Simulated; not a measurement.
# What r²SCAN and CCSD(T) cost for C5H11Br

C5H11Br (SMILES CC(C)C(C)Br) has 17 atoms, and is taken here as neutral and with spin multiplicity 1. A run at the CCSD(T)/def2-SVP level (157 basis functions) needed 49 s, on 4 threads of an Arm Neoverse V1.

Neighbour distances: C–Br 1.98 Å, C–C 1.51 to 1.53 Å, C–H 1.10 to 1.11 Å. Single points, computed with an electronic-structure code. Each one ran with 4 threads of an Arm Neoverse V1.
- MP2 (def2-TZVPP, 357 functions; 14 frozen orbitals): 11 s; energy −2769.40715 hartree, correlation energy −1.16669 hartree
- CCSD(T) (def2-SVP, 157 functions; 14 frozen orbitals): 49 s; energy −2768.77312 hartree, correlation energy −1.05938 hartree

No ratio is drawn from the two times, since the runs differ in settings.

Another geometry was used too. Neighbour distances: C–Br 1.98 Å, C–C 1.52 to 1.53 Å, C–H 1.09 to 1.10 Å. Single point, computed with an electronic-structure code. Settings: def2-SVP (157 functions); no search from other starts. r²SCAN-D4 took 2.2 s on 4 threads of an Arm Neoverse V1. Result: energy −2770.73519 hartree.

The CCSD(T)/def2-SVP run was launched with `dft run input.yaml --threads 4 --pin off --max-ram 7830MiB --events-out events.jsonl --progress --plain --runs-dir runs`.

Each time is the wall time of a single run on a shared host, where other jobs can slow it. The program was a development build of December 2026, and later builds may differ in speed. Unless noted, its times include a search for a lower state from other starts. The results hold for the settings shown, and need not be converged.
